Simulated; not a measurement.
# What PBE and HSE06 cost for Ni

The system is a periodic cell of composition Ni. A run at the HSE06 level (1 atom, 1×1×1 k mesh) needed 52 s, on 4 threads of an Arm Neoverse V2. Every run below took under five minutes.

Cell: 1 atom, edges of 14.000, 14.400 and 14.800 Å, angles of 90°. Single points, run with an electronic-structure code. Settings: plane waves to 420 eV with PAW (another set); a 1×1×1 k mesh; spin-polarised; symmetry off. Each run used 4 threads of an Arm Neoverse V2.

| Method | Gap (eV) | Net moment (μB) | Wall time | Notes |
| --- | --- | --- | --- | --- |
| BLYP | 0.06 | 2.00 | 81 s |  |
| PBE | 0.07 | 2.00 | 49 s |  |
| HSE06 | 2.00 | 2.00 | 52 s | also fields on a grid |
| PBE0 | 2.79 | 2.00 | 81 s |  |

No ratio to PBE is drawn for HSE06 or PBE0, because of different settings or searches for a lower state. The gap is 1.93 eV wider with HSE06 than with PBE.

The HSE06 run was launched with `dft run input.yaml --threads 4 --pin off --max-ram 10240MiB --backend cpu --events-out ev --progress --plain --runs-dir out`.

Times are wall-clock times, each measured once on a shared host, where other jobs can slow it. The program was a development build of December 2026, and later builds may differ in speed. With spin, its times can include a search for a lower state. Gaps lie between the cell's highest filled and lowest empty level on the k mesh. Results belong to these settings; their convergence is not shown here.
